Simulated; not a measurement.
# Timings for C3H6OSSi: r²SCAN and PBE0

C3H6OSSi (SMILES C1=CS[SiH2]OC1) has 12 atoms, and is taken here as neutral and with spin multiplicity 3, which need not be its ground state. A run at the PBE0/def2-SVPD level (182 basis functions) finished in 11 s, on 2 threads of an Intel Xeon. Every run below took under a minute.

Neighbour distances include: Si–S 2.14 Å, C–S 1.78 Å, Si–O 1.66 Å, C–O 1.40 Å. Single point, computed with an electronic-structure code. Settings: def2-SVPD (182 functions); unrestricted. PBE0 took 11 s on 2 threads of an Intel Xeon. Result: energy −879.90629 hartree.

Another geometry was used too. Neighbour distances include: Si–S 2.16 Å, C–S 1.75 Å, Si–O 1.61 Å, C–O 1.40 Å. Single point, computed with an electronic-structure code. Settings: def2-SVP (122 functions); unrestricted; no search from other starts. r²SCAN-D4 took 4.5 s on 2 threads of an Intel Xeon. Result: energy −880.20337 hartree.

The PBE0/def2-SVPD run was launched with `dft run input.yaml --threads 2 --pin off --max-ram 4350MiB --events-out events.jsonl --progress --plain --runs-dir runs`.

Each time is the wall time of a single run on a shared host, where other jobs can slow it. The times of the program are those of a development build of December 2026. Unless noted, its times include a search for a lower state from other starts. The results hold for the settings shown, and need not be converged.
